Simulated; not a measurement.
# What PBE and CCSD(T) cost for Al6

Al6 has 6 atoms, and is taken here as neutral and with spin multiplicity 1. A run at the CCSD(T)/def2-TZVPP level (252 basis functions) needed 65 s, on 4 threads of an Arm Neoverse V2, building on an earlier run. Every run below took under five minutes.

Neighbour distances: Al–Al 2.52 to 2.75 Å. Single points, run with an electronic-structure code. Settings: no search from other starts; started from an earlier run. Hardware for each run: 4 threads of an Arm Neoverse V2.
- BLYP-D4 (def2-TZVP, 222 functions): 3.2 s; energy −1454.63500 hartree, HOMO–LUMO gap 0.72 eV
- PBE-D4 (def2-TZVP, 222 functions; also forces): 3.4 s; energy −1453.82239 hartree, HOMO–LUMO gap 0.74 eV, dipole 0.30 D
- B97M-V (def2-TZVP, 222 functions): 12 s; energy −1454.24383 hartree, HOMO–LUMO gap 0.96 eV
- r²SCAN-D4 (def2-TZVP, 222 functions): 7.0 s; energy −1454.43242 hartree, HOMO–LUMO gap 0.88 eV
- PBE0-D4 (def2-TZVP, 222 functions): 4.9 s; energy −1453.92565 hartree, HOMO–LUMO gap 1.91 eV
- CCSD(T) (def2-TZVPP, 252 functions; 30 frozen orbitals): 65 s; energy −1451.96370 hartree, correlation energy −0.54845 hartree

No ratio to PBE-D4/def2-TZVP is drawn for the higher levels, since the runs differ in settings.

The CCSD(T)/def2-TZVPP run was launched with `dft run in.yaml --threads 4 --pin off --events-out ev --progress --plain --max-ram 4787MiB`.

Each time is the wall time of a single run on a host shared with other jobs, which makes it rough. The times of the program are those of a development build of December 2026. The results hold for the settings shown, and need not be converged.
